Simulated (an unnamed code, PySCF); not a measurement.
# Timings for C3HN3Si: CCSD(T) and more

C3HN3Si (SMILES N#C[SiH](C#N)C#N) has 8 atoms, and is taken here as neutral and with spin multiplicity 1. A run at the CCSD(T)/def2-TZVPP level (242 basis functions) took 2.2 min in the unnamed code, on 4 threads of an Arm Neoverse V1.

Neighbour distances: Si–C 1.83 Å, C–N 1.15 Å, Si–H 1.47 Å. Single points, computed with the unnamed code. Hardware for each run: 4 threads of an Arm Neoverse V1.

| Method | Basis | Energy (hartree) | Correlation energy (hartree) | HOMO–LUMO gap (eV) | Dipole (D) | Wall time | Notes |
| --- | --- | --- | --- | --- | --- | --- | --- |
| BLYP-D4 | def2-TZVPP (242 functions) | −568.71495 | – | 6.14 | – | 2.0 s |  |
| revPBE-D4 | def2-TZVPP (242 functions) | −568.63805 | – | 6.13 | – | 1.9 s |  |
| B97M-V | def2-TZVPP (242 functions) | −568.65248 | – | 6.69 | – | 6.5 s |  |
| r²SCAN-D4 | def2-TZVPP (242 functions) | −568.56452 | – | 6.63 | 2.83 | 4.0 s | also forces |
| CAM-B3LYP-D4 | def2-TZVPP (242 functions) | −568.63055 | – | 11.10 | – | 3.0 s |  |
| HSE06-D4 | def2-TZVPP (242 functions) | −568.27438 | – | 7.72 | – | 2.7 s |  |
| PBE0-D4 | def2-TZVPP (242 functions) | −568.29503 | – | 8.50 | – | 2.6 s |  |
| B2PLYP | def2-TZVPP (242 functions) | −568.43302 | – | – | – | 5.5 s | 11 frozen orbitals |
| MP2 | def2-QZVPP (442 functions) | −567.78000 | −1.17809 | – | – | 18 s | 11 frozen orbitals |
| RPA@PBE | def2-TZVPP (242 functions) | −568.21629 | −1.70495 | – | – | 4.5 s | 11 frozen orbitals |
| CCSD(T) | def2-TZVPP (242 functions) | −567.75493 | −1.17230 | – | – | 2.2 min | 11 frozen orbitals |

With matching settings and hardware, B2PLYP/def2-TZVPP took about 2.8 times as long as BLYP-D4/def2-TZVPP, RPA@PBE/def2-TZVPP about 2.3 times and CCSD(T)/def2-TZVPP about 67 times. No ratio to BLYP-D4/def2-TZVPP is drawn for r²SCAN-D4/def2-TZVPP or MP2/def2-QZVPP, since the runs differ in settings.

Another geometry was used too. Neighbour distances: Si–C 1.84 Å, C–N 1.16 Å, Si–H 1.48 Å. NMR calculations, run with PySCF 2.14.0 (with in-house routines). Settings: pcSseg-2 (273 functions); density fitting. Hardware for each run: 1 thread of an Arm Neoverse V1.

| Method | Mean C shielding (ppm) | Mean H shielding (ppm) | HOMO–LUMO gap (eV) |
| --- | --- | --- | --- |
| PBE | 64.2 | 26.28 | 6.07 |
| LC-ωPBE | 60.8 | 26.69 | 13.63 |

The CCSD(T)/def2-TZVPP run was launched with `dft run in.yaml --threads 4 --pin off --events-out ev --progress --plain --max-ram 10444MiB`.

Times are wall-clock times, each measured once on a shared host, where other jobs can slow it. The unnamed code was a development build of December 2026, and later builds may differ in speed. Unless noted, its times include a search for a lower state from other starts. The results hold for the settings shown, and need not be converged.
